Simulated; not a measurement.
# What LC-ωPBE and B97 cost for C3H9FSi

C3H9FSi has 14 atoms, and is taken here with a charge of −1 and with spin multiplicity 2. A run at the B97/def2-mTZVP level (125 basis functions) finished in 17 s, on 4 threads of an Arm Neoverse V2. Every run below took under a minute.

Neighbour distances include: Si–C 1.87 to 1.90 Å, C–F 1.41 Å, C–C 1.51 Å, Si–H 1.49 Å. Single points with forces, computed with an electronic-structure code. Settings: def2-mTZVP (125 functions); unrestricted. Each run used 4 threads of an Arm Neoverse V2.

| Method | Energy (hartree) | Wall time |
| --- | --- | --- |
| B97 | −508.95054 | 17 s |
| LC-ωPBE | −508.83817 | 18 s |

No ratio is drawn from the two times, since the runs differ in settings.

The B97 run was launched with `dft run in.yaml --threads 4 --pin off --events-out ev --progress --plain --max-ram 10444MiB`.

Each time is the wall time of a single run on a host shared with other jobs, which makes it rough. The program was a development build of December 2026, and later builds may differ in speed. Unless noted, its times include a search for a lower state from other starts. The results hold for the settings shown, and need not be converged.
